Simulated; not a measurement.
# C4H4N2O2S at 2 levels of theory: results, times and hardware

C4H4N2O2S (SMILES COC(=O)c1cnsn1) has 13 atoms, and is taken here as neutral and with spin multiplicity 1. A run at the r²SCAN-D4/def2-SVP level (150 basis functions) finished in 2.5 s, on 4 threads of an Arm Neoverse V1. Every run below took under ten seconds.

Neighbour distances include: N–S 1.61 to 1.62 Å, C–O 1.20 to 1.42 Å, C–N 1.31 to 1.32 Å, C–C 1.42 to 1.48 Å. Single points, computed with an electronic-structure code. Hardware for each run: 4 threads of an Arm Neoverse V1.

| Method | Basis | Energy (hartree) | Wall time | Notes |
| --- | --- | --- | --- | --- |
| r²SCAN-D4 | def2-SVP (150 functions) | −812.28186 | 2.5 s | no search from other starts |
| HF | STO-3G (53 functions) | −800.24516 | 0.24 s |  |

No cost ratio is given, since the runs differ in settings.

The r²SCAN-D4/def2-SVP run was launched with `dft run input.yaml --threads 4 --pin off --max-ram 7830MiB --events-out events.jsonl --progress --plain --runs-dir runs`.

Each time is the wall time of a single run on a host shared with other jobs, which makes it rough. The program was a development build of December 2026, and later builds may differ in speed. Unless noted, its times include a search for a lower state from other starts. The results hold for the settings shown, and need not be converged.
